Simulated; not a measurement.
# How long does r²SCAN take for B3N?

The system is a crystal of composition B3N. A run at the r²SCAN level (8 atoms, 10×8×10 k mesh) took 5.0 min, on 1 thread of an Arm Neoverse V1. Every run below took under ten minutes.

Cell: 8 atoms, space group P222_1, edges of 3.485, 4.455 and 3.461 Å, angles of 90°, 6.72 Å³ per atom. Single points with forces, stress, bands on a path, DOS, Bader charges and populations, computed with an electronic-structure code. Settings: a 10×8×10 k mesh; no spin polarisation. Hardware for each run: 1 thread of an Arm Neoverse V1.

| Method | Basis | Gap (eV) | Pressure (GPa) | Largest force (eV/Å) | Wall time | Notes |
| --- | --- | --- | --- | --- | --- | --- |
| PBE | PAW, 420 eV | none | 0.0 | 0.001 | 3.5 min | also fields on a grid |
| r²SCAN | PAW, 500 eV | none | −1.7 | 0.116 | 5.0 min |  |

No cost ratio is given, since the runs differ in settings.

The r²SCAN run was launched with `dft run input.yaml --threads 1 --pin off --max-ram 2560MiB --backend cpu --events-out ev --progress --plain --runs-dir out`.

Each time is the wall time of a single run on a shared host, where other jobs can slow it. The times of the program are those of a development build of December 2026. The results hold for the settings shown, and need not be converged.
